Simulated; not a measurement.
# Timings for SiPH3: PBE, CCSDT(Q) and more

SiPH3 has 5 atoms, and is taken here as neutral and with spin multiplicity 3, which need not be its ground state. A run at the CCSDT(Q)/cc-pVDZ level (51 basis functions) needed 29 s, on 1 thread of an Arm Neoverse V2. Every run below took under a minute.

Neighbour distances: Si–P 2.25 Å, P–H 1.42 Å, Si–H 1.49 Å. Single points, run with an electronic-structure code. Hardware for each run: 1 thread of an Arm Neoverse V2.

| Method | Basis | Energy (hartree) | Correlation energy (hartree) | Dipole (D) | Wall time | Notes |
| --- | --- | --- | --- | --- | --- | --- |
| PBE | cc-pVDZ (51 functions) | −632.24484 | – | – | 1.1 s | unrestricted |
| r²SCAN | cc-pVDZ (51 functions) | −632.50763 | – | 0.67 | 3.5 s | unrestricted; also forces |
| HF | cc-pVDZ (51 functions) | −631.35905 | – | – | 0.42 s | unrestricted |
| B3LYP | cc-pVDZ (51 functions) | −632.59923 | – | – | 1.6 s | unrestricted |
| BHLYP | cc-pVDZ (51 functions) | −632.55788 | – | – | 1.6 s | unrestricted |
| PBE0 | cc-pVDZ (51 functions) | −632.30779 | – | 0.64 | 2.0 s | unrestricted; also forces |
| B2PLYP | cc-pVDZ (51 functions) | −632.29229 | – | – | 1.9 s | 10 frozen orbitals; unrestricted |
| MP2 | cc-pVDZ (51 functions) | −631.54351 | −0.18446 | – | 0.42 s | 10 frozen orbitals; unrestricted |
| RPA@PBE | cc-pVDZ (51 functions) | −631.71660 | −0.38089 | – | 1.5 s | 10 frozen orbitals; unrestricted |
| SC-NEVPT2(2,6) | cc-pVDZ (51 functions) | −631.54372 | – | – | 4.0 s | frozen core; restricted open-shell; also forces |
| CCSD(T) | cc-pVDZ (51 functions) | −631.59164 | −0.23259 | – | 4.3 s | 10 frozen orbitals; unrestricted; also forces |
| CCSDT | 6-31G (32 functions) | −631.36601 | −0.11948 | – | 17 s | 10 frozen orbitals; restricted open-shell; also forces |
| CCSDT(Q) | cc-pVDZ (51 functions) | −631.59328 | −0.23423 | – | 29 s | 10 frozen orbitals; unrestricted |

No ratio to PBE/cc-pVDZ is drawn for the higher levels, because of different settings or searches for a lower state. CCSDT(Q)/cc-pVDZ lies 1.64 millihartree below CCSD(T)/cc-pVDZ.

The CCSDT(Q)/cc-pVDZ run was launched with `dft run in.yaml --threads 1 --pin off --events-out ev --progress --plain --max-ram 2393MiB`.

Times are wall-clock times, each measured once on a shared host, where other jobs can slow it. The program was a development build of December 2026, and later builds may differ in speed. Unless noted, its times include a search for a lower state from other starts. The results hold for the settings shown, and need not be converged.
